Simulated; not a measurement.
# How long does r²SCAN take for Ga64SiAs62?

The system is a supercell of composition Ga64SiAs62 with a charge of +1 per cell. A run at the r²SCAN level (127 atoms, 2×2×2 shifted k mesh) took 92 s, on one NVIDIA H100 GPU and 4 threads of an AMD EPYC 7R13 (Zen 3).

Cell: 127 atoms, edges of 16.023 Å, angles of 60°, 22.90 Å³ per atom. Single points with forces, run with an electronic-structure code. Settings: spin-polarised; total moment held. Hardware for each run: one NVIDIA H100 GPU and 4 threads of an AMD EPYC 7R13 (Zen 3).
- PBE (plane waves to 420 eV with PAW (an earlier set); 1×1×1 mesh; started from an earlier run): 10 s; gap 0.02 eV, largest force 0.108 eV/Å, net moment 1.00 μB
- r²SCAN (plane waves to 500 eV with PAW (an earlier set); 2×2×2 shifted mesh): 92 s; no gap, largest force 0.186 eV/Å, net moment 1.00 μB

No ratio is drawn from the two times, since the runs differ in settings.

Times are wall-clock times, each measured once on a host shared with other jobs, which makes it rough. Other jobs may have used the GPU too. The program was a development build of December 2026, and later builds may differ in speed. With spin, its times can include a search for a lower state. Gaps lie between the cell's highest filled and lowest empty level on the k mesh. Results belong to these settings; their convergence is not shown here.
